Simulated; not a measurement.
# CuIn31O48: results and run times by method

The system is a supercell of composition CuIn31O48 with a charge of −2 per cell. A run at the HSE06 level (80 atoms, 1×1×1 shifted k mesh) took 93 s, on one NVIDIA H100 GPU and 4 threads of an AMD EPYC 7R13 (Zen 3). Every run below took under five minutes.

Cell: 80 atoms, edges of 10.161 Å, angles of 90°, 13.12 Å³ per atom. Single point with forces, populations and analysis of states, computed with an electronic-structure code. Settings: plane waves to 420 eV with PAW; a 1×1×1 shifted k mesh; spin-polarised; symmetry off. HSE06 took 93 s on one NVIDIA H100 GPU and 4 threads of an AMD EPYC 7R13 (Zen 3). Result: gap 0.26 eV, largest force 0.147 eV/Å.

At one k point in this cell, the results of HSE06 may be off.

Starting cell: 80 atoms, edges of 10.161 Å, angles of 90°, 13.12 Å³ per atom. Its atoms' positions may differ from those above. Relaxation of the atoms, computed with an electronic-structure code. Further output: populations and fields on a grid. Settings: plane waves to 420 eV with PAW; a 1×1×1 shifted k mesh; no spin polarisation; symmetry off. PBEsol took 26 s on one NVIDIA H100 GPU and 4 threads of an AMD EPYC 7R13 (Zen 3). Result: gap 0.18 eV.

The HSE06 run was launched with `dft run in.yaml --threads 4 --pin off --max-ram 42750MiB --runs-dir r --events-out ev --progress --plain --backend cuda --devices 0, --max-vram 37GiB`.

Each time is the wall time of a single run on a shared host, where other jobs can slow it. Other jobs may have used the GPU too. The program was a development build of December 2026, and later builds may differ in speed. With spin, its times can include a search for a lower state. Gaps lie between the cell's highest filled and lowest empty level on the k mesh. Some runs may not have reached the lowest state. The results hold for the settings shown, and need not be converged.
